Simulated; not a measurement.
# Li2BeSiSe4: results and run times by method

The system is a crystal of composition Li2BeSiSe4. A relaxation of cell and atoms at the r²SCAN+rVV10 level (8 atoms, 6×6×6 k mesh) finished in 49 s, on 4 threads of an Arm Neoverse V2. Every run below took under a minute.

Starting cell: 8 atoms, space group I-4, edges of 6.417 Å, angles of 126.4°, 126.4° and 79.2°, 20.67 Å³ per atom. Relaxation of cell and atoms, run with an electronic-structure code. Settings: plane waves to 500 eV with PAW; a 6×6×6 k mesh; no spin polarisation. r²SCAN+rVV10 took 49 s on 4 threads of an Arm Neoverse V2. Result: relaxed volume 20.77 Å³/atom, gap 3.03 eV.

Starting cell: 8 atoms, space group P1, edges of 6.485, 6.417 and 6.432 Å, angles of 127.2°, 126.6° and 78.5°, 20.71 Å³ per atom. Relaxation of cell and atoms, run with an electronic-structure code. Settings: plane waves to 420 eV with PAW; a 4×4×4 k mesh; no spin polarisation. PBEsol took 30 s on 4 threads of an Arm Neoverse V2. Result: relaxed volume 20.67 Å³/atom, gap 2.52 eV.

The r²SCAN+rVV10 run was launched with `dft run input.yaml --threads 4 --pin off --max-ram 4608MiB --backend cpu --events-out ev --progress --plain --runs-dir out`.

Each time is the wall time of a single run on a host shared with other jobs, which makes it rough. The times of the program are those of a development build of December 2026. Gaps are read on the k mesh, which can miss the band edges. The results hold for the settings shown, and need not be converged.
